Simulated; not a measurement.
# PtP2: results and run times by method

The system is a crystal of composition PtP2. A run at the r²SCAN level (3 atoms, 12×12×8 k mesh) took 10 s, on 2 threads of an Arm Neoverse V2. Every run below took under a minute.

Cell: 3 atoms, space group P-3m1, edges of 3.401, 3.401 and 4.552 Å, angles of 90°, 90° and 120°, 15.20 Å³ per atom. Single points with forces, stress and populations, computed with an electronic-structure code. Settings: a 12×12×8 k mesh; no spin polarisation. Each one ran with 2 threads of an Arm Neoverse V2.

| Method | Basis | Gap (eV) | Pressure (GPa) | Largest force (eV/Å) | Wall time | Notes |
| --- | --- | --- | --- | --- | --- | --- |
| LDA | PAW, 420 eV | none | −8.1 | 0.329 | 2.9 s |  |
| PBEsol | PAW, 420 eV | none | −5.6 | 0.187 | 3.1 s |  |
| r²SCAN | PAW, 500 eV | none | −2.4 | 0.079 | 10 s | also fields on a grid |

No ratio to LDA is drawn for r²SCAN, since the runs differ in settings.

The r²SCAN run was launched with `dft run input.yaml --threads 2 --pin off --max-ram 2662MiB --backend cpu --events-out ev --progress --plain --runs-dir out`.

Times are wall-clock times, each measured once on a shared host, where other jobs can slow it. The times of the program are those of a development build of December 2026. The results hold for the settings shown, and need not be converged.
